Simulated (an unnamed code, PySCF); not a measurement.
# C4H11PSi: results and run times by method

C4H11PSi (SMILES CC1CPC1[SiH3]) has 17 atoms, and is taken here as neutral and with spin multiplicity 1. An NMR calculation at the PBE0/pcSseg-1 level (171 basis functions) took 20 s in PySCF, on 1 thread of an Arm Neoverse V2.

Neighbour distances include: C–P 1.88 to 1.89 Å, Si–C 1.88 Å, C–C 1.52 to 1.55 Å, P–H 1.44 Å. NMR calculations, run with PySCF 2.14.0 (with in-house routines). Settings: pcSseg-1 (171 functions); density fitting. Each run used 1 thread of an Arm Neoverse V2.

| Method | Mean C shielding (ppm) | Mean H shielding (ppm) | HOMO–LUMO gap (eV) | Wall time | Notes |
| --- | --- | --- | --- | --- | --- |
| PBE | 147.5 | 28.73 | 5.03 | 26 s |  |
| PBE0 | 154.5 | 28.78 | 7.12 | 20 s | continuum solvent, water |

No cost ratio is given, since the runs differ in settings.

Another geometry was used too. Neighbour distances include: C–P 1.87 to 1.88 Å, Si–C 1.90 Å, C–C 1.52 to 1.54 Å, P–H 1.41 Å. Single point, run with the unnamed code. Settings: def2-SVP (147 functions); no search from other starts. r²SCAN-D4 result: energy −789.39514 hartree.

The r²SCAN-D4/def2-SVP run was launched with `dft run input.yaml --threads 4 --pin off --max-ram 7830MiB --events-out events.jsonl --progress --plain --runs-dir runs`.

Each time is the wall time of a single run on a host shared with other jobs, which makes it rough. The unnamed code was a development build of December 2026. The results hold for the settings shown, and need not be converged.
